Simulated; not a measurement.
# In4P5H16 at 2 levels of theory: results, times and hardware

In4P5H16 has 25 atoms, and is taken here as neutral and with spin multiplicity 2. A run at the PBE0-D4/def2-SVP level (274 basis functions) took 70 s, on 4 threads of an Arm Neoverse V2.

Neighbour distances: In–P 2.60 to 2.69 Å, In–H 1.72 Å, P–H 1.43 Å. Single points, run with an electronic-structure code. Settings: def2-SVP (274 functions); unrestricted; no search from other starts; core potential. Each one ran with 4 threads of an Arm Neoverse V2.
- PBE-D4 (started from an earlier run): 20 s; energy −2475.57650 hartree
- PBE0-D4: 70 s; energy −2475.74157 hartree

No cost ratio is given, since the runs differ in settings.

The PBE0-D4 run was launched with `dft run in.yaml --threads 4 --pin off --events-out ev --progress --plain --max-ram 6963MiB`.

Times are wall-clock times, each measured once on a shared host, where other jobs can slow it. The times of the program are those of a development build of December 2026. The results hold for the settings shown, and need not be converged.
